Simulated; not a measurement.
# CH3SSb: results and run times by method

CH3SSb (SMILES S=[CH][SbH2]) has 6 atoms, and is taken here as neutral and with spin multiplicity 1. A run at the CCSD(T)/def2-TZVPP level (165 basis functions) needed 34 s, on 2 threads of an AMD EPYC 7B13 (Zen 3). Every run below took under a minute.

Neighbour distances: C–Sb 2.16 Å, C–S 1.60 Å, Sb–H 1.70 to 1.71 Å, C–H 1.09 Å. Single points, computed with an electronic-structure code. Settings: core potential. Hardware for each run: 2 threads of an AMD EPYC 7B13 (Zen 3).

| Method | Basis | Energy (hartree) | Correlation energy (hartree) | HOMO–LUMO gap (eV) | Dipole (D) | Wall time | Notes |
| --- | --- | --- | --- | --- | --- | --- | --- |
| BLYP-D4 | def2-TZVPP (165 functions) | −678.27504 | – | 1.70 | – | 1.5 s |  |
| revPBE-D4 | def2-TZVPP (165 functions) | −678.31139 | – | 1.71 | – | 1.5 s |  |
| B97M-V | def2-TZVPP (165 functions) | −678.22756 | – | 2.09 | – | 5.5 s |  |
| r²SCAN-D4 | def2-TZVPP (165 functions) | −678.37073 | – | 1.97 | 1.80 | 3.3 s | also forces |
| BHLYP-D4 | def2-TZVPP (165 functions) | −678.23689 | – | 5.79 | – | 2.1 s |  |
| HSE06-D4 | def2-TZVPP (165 functions) | −678.13649 | – | 2.94 | – | 2.2 s |  |
| PBE0-D4 | def2-TZVPP (165 functions) | −678.14813 | – | 3.72 | – | 2.0 s |  |
| PBE-QIDH | def2-TZVPP (165 functions) | −677.84912 | – | – | – | 6.5 s | 10 frozen orbitals |
| MP2 | def2-QZVPP (299 functions) | −677.33986 | −0.95063 | – | – | 10 s | 10 frozen orbitals |
| RPA@PBE | def2-TZVPP (165 functions) | −677.39236 | −1.06342 | – | – | 3.2 s | 10 frozen orbitals |
| CCSD(T) | def2-TZVPP (165 functions) | −677.11225 | −0.73795 | – | – | 34 s | 10 frozen orbitals |

With matching settings and hardware, PBE-QIDH/def2-TZVPP took about 4.3 times as long as BLYP-D4/def2-TZVPP, RPA@PBE/def2-TZVPP about 2.1 times and CCSD(T)/def2-TZVPP about 23 times. No ratio to BLYP-D4/def2-TZVPP is drawn for r²SCAN-D4/def2-TZVPP or MP2/def2-QZVPP, since the runs differ in settings.

The CCSD(T)/def2-TZVPP run was launched with `dft run in.yaml --threads 2 --pin off --events-out ev --progress --plain --max-ram 4352MiB`.

Times are wall-clock times, each measured once on a host shared with other jobs, which makes it rough. The times of the program are those of a development build of December 2026. Unless noted, its times include a search for a lower state from other starts. Results belong to these settings; their convergence is not shown here.
